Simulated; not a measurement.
Timings for Al4B2: PBE, B2GP-PLYP and more

Al4B2 has 6 atoms, and is taken here with a charge of −1 and with spin multiplicity 2. A run at the B2GP-PLYP/aug-cc-pVDZ level (154 basis functions) took 12 s, on 4 threads of an Intel Xeon Platinum 8581C (Emerald Rapids).

Neighbour distances: Al–Al 2.72 Å, Al–B 2.06 to 2.14 Å, B–B 1.55 Å. Single points, run with an electronic-structure code. Settings: unrestricted; no search from other starts. Each one ran with 4 threads of an Intel Xeon Platinum 8581C (Emerald Rapids).

Method     Basis                        Energy (hartree)  Wall time  Notes
PBE-D4     def2-TZVPD (246 functions)   −1018.82097       6.0 s      started from an earlier run
r²SCAN-D4  def2-TZVPD (246 functions)   −1019.26662       20 s       started from an earlier run
PBE0-D4    def2-TZVPD (246 functions)   −1018.89552       16 s
B2GP-PLYP  aug-cc-pVDZ (154 functions)  −1018.65288       12 s       22 frozen orbitals; density fitting; also forces

No ratio to PBE-D4/def2-TZVPD is drawn for r²SCAN-D4/def2-TZVPD, PBE0-D4/def2-TZVPD or B2GP-PLYP/aug-cc-pVDZ, because of different settings or a start from an earlier run. The highest filled level lies above zero in at least one run, where the extra charge is then held only by the finite basis. ⟨S²⟩ of the unrestricted determinant reaches 0.90, against 0.75 for a pure spin state.

The B2GP-PLYP/aug-cc-pVDZ run was launched with:
    dft run in.yaml --threads 4 --pin off --events-out ev --progress --plain --max-ram 4787MiB

Times are wall-clock times, each measured once on a host shared with other jobs, which makes it rough. The program was a development build of December 2026, and later builds may differ in speed. The results hold for the settings shown, and need not be converged.
